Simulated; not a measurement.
# How long does CCSD take for SiHBrF2?

SiHBrF2 (SMILES F[SiH](F)Br) has 5 atoms, and is taken here as neutral and with spin multiplicity 1. A run at the CCSD/def2-SVPD level (119 basis functions) took 50 s, on 1 thread of an Arm Neoverse V1. Every run below took under a minute.

Neighbour distances: Si–Br 2.18 Å, Si–F 1.58 Å, Si–H 1.47 Å. Single points, computed with an electronic-structure code.

| Method | Basis | Energy (hartree) | Correlation energy (hartree) | HOMO–LUMO gap (eV) | Dipole (D) | Wall time | Hardware | Notes |
| --- | --- | --- | --- | --- | --- | --- | --- | --- |
| PBE | def2-SVPD (119 functions) | −3062.83344 | – | 7.04 | – | 10 s | 1 thread, Arm Neoverse V1 |  |
| revPBE | def2-SVPD (119 functions) | −3063.20323 | – | 7.06 | – | 11 s | 1 thread, Arm Neoverse V1 |  |
| r²SCAN | def2-SVPD (119 functions) | −3063.44451 | – | 7.89 | – | 20 s | 1 thread, Arm Neoverse V1 |  |
| HF | def2-SVPD (119 functions) | −3060.43124 | – | 14.35 | – | 6.0 s | 1 thread, Arm Neoverse V1 |  |
| B3LYP | 6-31G* (86 functions) | −3063.82599 | – | 9.08 | – | 6.9 s | 1 thread, Arm Neoverse V1 |  |
| PBE0 | def2-SVP (83 functions) | −3062.92782 | – | 9.81 | 1.19 | 4.8 s | 1 thread, Intel Xeon 6975P-C (Granite Rapids) | also forces |
| MP2 | def2-SVPD (119 functions) | −3061.15237 | −0.72112 | – | – | 7.5 s | 1 thread, Arm Neoverse V1 | 16 frozen orbitals |
| RPA@B3LYP | cc-pVDZ-DK (78 functions) | −3094.49986 | −0.85916 | – | – | 1.6 s | 1 thread, Intel Xeon 6975P-C (Granite Rapids) | no frozen orbitals; density fitting; scalar-relativistic |
| CCSD | def2-SVPD (119 functions) | −3061.16445 | −0.73321 | – | – | 50 s | 1 thread, Arm Neoverse V1 | 16 frozen orbitals |

On like hardware and at like settings, r²SCAN/def2-SVPD took about 1.8 times as long as revPBE/def2-SVPD, and MP2/def2-SVPD about 0.70 times. A ratio under one can come from fewer iterations or a quieter host. No ratio to revPBE/def2-SVPD is drawn for the other higher levels, since the runs differ in hardware or settings. MP2/def2-SVPD gives 98 % of the correlation energy of CCSD/def2-SVPD.

Neighbour distances: Si–Br 2.18 Å, Si–F 1.58 Å, Si–H 1.47 Å. The geometry need not be a minimum. Single points, computed with an electronic-structure code. Settings: def2-TZVPP (166 functions). Each one ran with 4 threads of an Arm Neoverse V1.

| Method | Energy (hartree) | Wall time | Notes |
| --- | --- | --- | --- |
| PBE-D4 | −3063.49622 | 1.1 s |  |
| PBE-QIDH | −3063.19999 | 3.6 s | 16 frozen orbitals |

On like hardware and at like settings, PBE-QIDH took about 3.3 times as long as PBE-D4.

The CCSD/def2-SVPD run was launched with `dft run job.yaml --threads 1 --pin off --max-ram 2610MiB --events-out events.jsonl --progress --plain --runs-dir runs`.

Times are wall-clock times, each measured once on a host shared with other jobs, which makes it rough. The program was a development build of December 2026, and later builds may differ in speed. Unless noted, its times include a search for a lower state from other starts. The results hold for the settings shown, and need not be converged.
